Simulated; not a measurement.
# The cost of calculations on C6H9NO

C6H9NO (SMILES N#CC1CCC(O)C1) has 17 atoms, and is taken here as neutral and with spin multiplicity 1. A run at the CCSD(T)/def2-SVP level (157 basis functions) took 4.0 min, on 2 threads of an AMD EPYC (Zen 3). Every run below took under five minutes.

Neighbour distances include: C–O 1.40 Å, C–N 1.16 Å, C–C 1.46 to 1.55 Å, O–H 0.97 Å. Single points, run with an electronic-structure code. Each one ran with 2 threads of an AMD EPYC (Zen 3).
- MP2 (def2-TZVPP, 374 functions; 8 frozen orbitals): 81 s; energy −363.30980 hartree, correlation energy −1.42276 hartree
- CCSD(T) (def2-SVP, 157 functions; 8 frozen orbitals): 4.0 min; energy −362.73883 hartree, correlation energy −1.26297 hartree

No cost ratio is given, since the runs differ in settings.

Another geometry was used too. Neighbour distances include: C–O 1.41 Å, C–N 1.14 Å, C–C 1.44 to 1.54 Å, O–H 0.96 Å. Single point, computed with an electronic-structure code. Settings: def2-SVP (157 functions); no search from other starts. r²SCAN-D4 took 13 s on 2 threads of an AMD EPYC (Zen 3). Result: energy −363.53063 hartree, HOMO–LUMO gap 6.80 eV.

The CCSD(T)/def2-SVP run was launched with `dft run input.yaml --threads 2 --pin off --max-ram 5220MiB --events-out events.jsonl --progress --plain --runs-dir runs`.

Each time is the wall time of a single run on a shared host, where other jobs can slow it. The times of the program are those of a development build of December 2026. Unless noted, its times include a search for a lower state from other starts. The results hold for the settings shown, and need not be converged.
